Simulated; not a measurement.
How long does r²SCAN take for Li2MgSiO4?

The system is a periodic cell of composition Li2MgSiO4. A run at the r²SCAN level (32 atoms, 2×4×3 k mesh) took 2.3 min, on 1 thread of an Arm Neoverse V2. Every run below took under five minutes.

Cell: 32 atoms, space group Pna2_1, edges of 10.826, 5.059 and 6.365 Å, angles of 90°, 10.89 Å³ per atom. Single points with forces, stress, populations and field gradients, computed with an electronic-structure code. Settings: a 2×4×3 k mesh; no spin polarisation. Each run used 1 thread of an Arm Neoverse V2.

Method  Basis        Gap (eV)  Pressure (GPa)  Largest force (eV/Å)  Wall time  Notes
PBE     PAW, 420 eV  4.78      −0.1            0.689                 72 s
r²SCAN  PAW, 500 eV  5.40      −4.3            0.558                 2.3 min    also fields on a grid

No cost ratio is given, since the runs differ in settings. The forces show that the atoms are well away from equilibrium.

The r²SCAN run was launched with:
    dft run input.yaml --threads 1 --pin off --max-ram 2560MiB --backend cpu --events-out ev --progress --plain --runs-dir out

Times are wall-clock times, each measured once on a host shared with other jobs, which makes it rough. The program was a development build of December 2026, and later builds may differ in speed. Gaps are read on the k mesh, which can miss the band edges. The results hold for the settings shown, and need not be converged.
